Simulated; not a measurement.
C2H5Si2 at 6 levels of theory: results, times and hardware

C2H5Si2 (SMILES [SiH2+]C1=C[SiH2]1) has 9 atoms, and is taken here with a charge of +1 and with spin multiplicity 1. A run at the CCSD(T)/def2-TZVPP level (216 basis functions) needed 57 s, on 2 threads of an Arm Neoverse V2. Every run below took under a minute.

Neighbour distances: Si–C 1.77 to 1.85 Å, C–C 1.36 Å, Si–H 1.47 to 1.48 Å, C–H 1.08 Å. Single points, run with an electronic-structure code. Settings: def2-TZVPP (216 functions). Hardware for each run: 2 threads of an Arm Neoverse V2.

Method     Energy (hartree)  Correlation energy (hartree)  HOMO–LUMO gap (eV)  Wall time  Notes
PBE-D4     −657.46325        –                             –                   2.4 s
r²SCAN-D4  −657.76176        –                             –                   4.4 s
B3LYP-D4   −657.92225        –                             –                   3.3 s
PBE0-D4    −657.52594        –                             3.73                3.6 s
ωB97M-V    −657.78449        –                             –                   11 s
CCSD(T)    −656.79284        −0.58465                      –                   57 s       12 frozen orbitals

With matching settings and hardware, r²SCAN-D4 took about 1.8 times as long as PBE-D4, ωB97M-V about 4.4 times and CCSD(T) about 24 times.

The CCSD(T) run was launched with:
    dft run in.yaml --threads 2 --pin off --events-out ev --progress --plain --max-ram 4352MiB

Each time is the wall time of a single run on a host shared with other jobs, which makes it rough. The program was a development build of December 2026, and later builds may differ in speed. Unless noted, its times include a search for a lower state from other starts. The results hold for the settings shown, and need not be converged.
